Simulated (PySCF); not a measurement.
C7H12O at 2 levels of theory: results, times and hardware

C7H12O (SMILES CC1CC2CCC1O2) has 20 atoms, and is taken here as neutral and with spin multiplicity 1. An NMR calculation at the PBE0/pcSseg-1 level (196 basis functions) finished in 46 s in PySCF, on 1 thread of an Arm Neoverse N1.

Neighbour distances: C–O 1.41 Å, C–C 1.52 to 1.55 Å, C–H 1.09 Å. NMR calculations, run with PySCF 2.14.0 (with in-house routines). Settings: pcSseg-1 (196 functions); density fitting. Hardware for each run: 1 thread of an Arm Neoverse N1.

Method  Mean C shielding (ppm)  Mean H shielding (ppm)  HOMO–LUMO gap (eV)  Wall time
BLYP    126.8                   29.98                   6.22                70 s
PBE0    138.8                   29.94                   8.75                46 s

At the same numerical settings on the same kind of machine, PBE0 took about 0.66 times as long as BLYP. A ratio under one can come from fewer iterations or a quieter host.

Times are wall-clock times, each measured once on a host shared with other jobs, which makes it rough. Results belong to these settings; their convergence is not shown here.
